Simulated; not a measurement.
# Co5O4 at 7 levels of theory: results, times and hardware

Co5O4 has 9 atoms, and is taken here with a charge of +1 and with spin multiplicity 1. A run at the MP2/def2-TZVP level (349 basis functions) needed 11 min, on 4 threads of an Arm Neoverse V2, building on an earlier run.

Neighbour distances: Co–Co 2.38 to 2.52 Å, Co–O 1.69 to 1.84 Å. Single points, computed with an electronic-structure code. Settings: no search from other starts. Each run used 4 threads of an Arm Neoverse V2.

| Method | Basis | Energy (hartree) | Correlation energy (hartree) | HOMO–LUMO gap (eV) | Wall time | Notes |
| --- | --- | --- | --- | --- | --- | --- |
| LDA | def2-TZVP (349 functions) | −7200.16253 | – | – | 13 s | started from an earlier run |
| PBE-D4 | def2-TZVP (349 functions) | −7213.46056 | – | – | 24 s | started from an earlier run |
| r²SCAN-D4 | def2-TZVP (349 functions) | −7214.56445 | – | – | 49 s | started from an earlier run; also forces |
| HF | 6-31G (171 functions) | −7204.27177 | – | 8.52 | 30 s |  |
| B3LYP-D4 | 6-31G (171 functions) | −7213.54686 | – | 1.58 | 52 s |  |
| PBE0-D4 | def2-TZVP (349 functions) | −7213.02146 | – | 1.97 | 5.6 min | started from an earlier run |
| MP2 | def2-TZVP (349 functions) | −7209.67987 | −4.23081 | – | 11 min | 29 frozen orbitals; started from an earlier run |

On like hardware and at like settings, B3LYP-D4/6-31G took about 1.7 times as long as HF/6-31G. No ratio to HF/6-31G is drawn for PBE0-D4/def2-TZVP or MP2/def2-TZVP, since the runs differ in settings.

The MP2/def2-TZVP run was launched with `dft run in.yaml --threads 4 --pin off --events-out ev --progress --plain --max-ram 6963MiB`.

Times are wall-clock times, each measured once on a host shared with other jobs, which makes it rough. The times of the program are those of a development build of December 2026. The results hold for the settings shown, and need not be converged.
